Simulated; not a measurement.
C6H15BN2 at 11 levels of theory: results, times and hardware

C6H15BN2 (SMILES CC1=[N+](C)[B-](C)(C)N1C) has 24 atoms, and is taken here as neutral and with spin multiplicity 1. A run at the CCSD(T)/def2-TZVPP level (489 basis functions) finished in 28 s, on one NVIDIA H100 GPU and 4 threads of an AMD EPYC 7R13 (Zen 3).

Neighbour distances include: C–N 1.32 to 1.43 Å, C–C 1.48 Å, B–N 1.61 Å, B–C 1.60 Å. Single points, run with an electronic-structure code. Each one ran with one NVIDIA H100 GPU and 4 threads of an AMD EPYC 7R13 (Zen 3).

Method      Basis                       Energy (hartree)  Correlation energy (hartree)  HOMO–LUMO gap (eV)  Dipole (D)  Wall time  Notes
BLYP-D4     def2-TZVPP (489 functions)  −372.05847        –                             4.39                –           5.0 s
revPBE-D4   def2-TZVPP (489 functions)  −372.15510        –                             4.43                –           4.8 s
B97M-V      def2-TZVPP (489 functions)  −372.20982        –                             4.94                –           6.5 s
r²SCAN-D4   def2-TZVPP (489 functions)  −371.98521        –                             4.82                3.66        6.0 s      also forces
HSE06-D4    def2-TZVPP (489 functions)  −371.74600        –                             5.78                –           3.4 s
PBE0-D4     def2-TZVPP (489 functions)  −371.76966        –                             6.56                –           4.5 s
r²SCAN0-D4  def2-TZVPP (489 functions)  −371.95078        –                             6.83                –           3.6 s
PBE-QIDH    def2-TZVPP (489 functions)  −371.69967        –                             –                   –           4.7 s      9 frozen orbitals
MP2         def2-QZVPP (963 functions)  −371.37178        −1.66409                      –                   –           7.0 s      9 frozen orbitals
RPA@PBE     def2-TZVPP (489 functions)  −372.17799        −2.57817                      –                   –           7.0 s      9 frozen orbitals
CCSD(T)     def2-TZVPP (489 functions)  −371.39796        −1.70736                      –                   –           28 s       9 frozen orbitals

No ratio to BLYP-D4/def2-TZVPP is drawn for the higher levels, because of different settings or a GPU on a shared host.

The CCSD(T)/def2-TZVPP run was launched with:
    dft run in.yaml --threads 4 --pin off --events-out ev --progress --plain --max-ram 66560MiB --backend cuda --devices 0, --max-vram 37GiB

Times are wall-clock times, each measured once on a host shared with other jobs, which makes it rough. Other jobs may have used the GPU too. The times of the program are those of a development build of December 2026. Unless noted, its times include a search for a lower state from other starts. The results hold for the settings shown, and need not be converged.
